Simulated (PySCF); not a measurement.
C3H3N2 at 4 levels of theory: results, times and hardware

C3H3N2 (SMILES [c-]1cc[nH]n1) has 8 atoms, and is taken here with a charge of −1 and with spin multiplicity 1. A run at the PBE0-D3(BJ)/ma-def2-TZVP level (193 basis functions) finished in 5.4 s in PySCF, on 1 thread of an Arm Neoverse V1. Every run below took under a minute.

Neighbour distances include: N–N 1.37 Å, C–N 1.35 to 1.36 Å, C–C 1.38 to 1.45 Å, N–H 1.01 Å. Single points, run with PySCF 2.14.0 (with in-house routines). Settings: ma-def2-TZVP (193 functions); density fitting. Hardware for each run: 1 thread of an Arm Neoverse V1.

Method       Energy (hartree)  HOMO–LUMO gap (eV)  Wall time
BLYP-D3(BJ)  −225.58346        1.18                15 s
BP86-D3(BJ)  −225.65800        1.41                16 s
LC-ωPBE      −225.47152        6.15                15 s
PBE0-D3(BJ)  −225.37708        2.67                5.4 s

On like hardware and at like settings, PBE0-D3(BJ) took about 0.36 times as long as BLYP-D3(BJ). A ratio under one can come from fewer iterations or a quieter host. The highest filled level lies above zero in at least one run, where the extra charge is then held only by the finite basis.

Times are wall-clock times, each measured once on a shared host, where other jobs can slow it. The results hold for the settings shown, and need not be converged.
